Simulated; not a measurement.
# The cost of calculations on La2N

The system is a crystal of composition La2N. A run at the r²SCAN level (3 atoms, 12×12×12 k mesh) needed 44 s, on 1 thread of an Arm Neoverse V2. Every run below took under five minutes.

Cell: 3 atoms, space group R-3m, edges of 7.066 Å, angles of 30.3°, 26.52 Å³ per atom. Single points with forces and stress, computed with an electronic-structure code. Settings: a 12×12×12 k mesh; no spin polarisation. Each one ran with 1 thread of an Arm Neoverse V2.

| Method | Basis | Gap (eV) | Pressure (GPa) | Largest force (eV/Å) | Wall time | Notes |
| --- | --- | --- | --- | --- | --- | --- |
| PBE | PAW, 420 eV | none | 0.0 | 0.000 | 70 s | also bands on a path, DOS, Bader charges, populations and fields on a grid |
| r²SCAN | PAW, 500 eV | none | 0.0 | 0.067 | 44 s |  |

No cost ratio is given, since the runs differ in settings.

The r²SCAN run was launched with `dft run input.yaml --threads 1 --pin off --max-ram 2560MiB --backend cpu --events-out ev --progress --plain --runs-dir out`.

Each time is the wall time of a single run on a host shared with other jobs, which makes it rough. The times of the program are those of a development build of December 2026. Results belong to these settings; their convergence is not shown here.
